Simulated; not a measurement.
# What HF and r²SCAN cost for Si3H3Cl

Si3H3Cl (SMILES [SiH]=[Si]([SiH2+])Cl) has 7 atoms, and is taken here with a charge of +1 and with spin multiplicity 2. A run at the r²SCAN-D4/def2-SVP level (87 basis functions) needed 5.1 s, on 2 threads of an AMD EPYC 7R43 (Zen 3).

Neighbour distances: Si–Cl 2.07 Å, Si–Si 2.29 to 2.31 Å, Si–H 1.47 to 1.50 Å. Single points, run with an electronic-structure code. Settings: unrestricted. Each run used 2 threads of an AMD EPYC 7R43 (Zen 3).

| Method | Basis | Energy (hartree) | Wall time | Notes |
| --- | --- | --- | --- | --- |
| r²SCAN-D4 | def2-SVP (87 functions) | −1329.59241 | 5.1 s | no search from other starts |
| HF | STO-3G (39 functions) | −1312.89514 | 1.2 s |  |

No ratio is drawn from the two times, since the runs differ in settings. ⟨S²⟩ of the unrestricted determinant reaches 0.93, against 0.75 for a pure spin state.

The r²SCAN-D4/def2-SVP run was launched with `dft run input.yaml --threads 2 --pin off --max-ram 4350MiB --events-out events.jsonl --progress --plain --runs-dir runs`.

Each time is the wall time of a single run on a shared host, where other jobs can slow it. The times of the program are those of a development build of December 2026. Unless noted, its times include a search for a lower state from other starts. The results hold for the settings shown, and need not be converged.
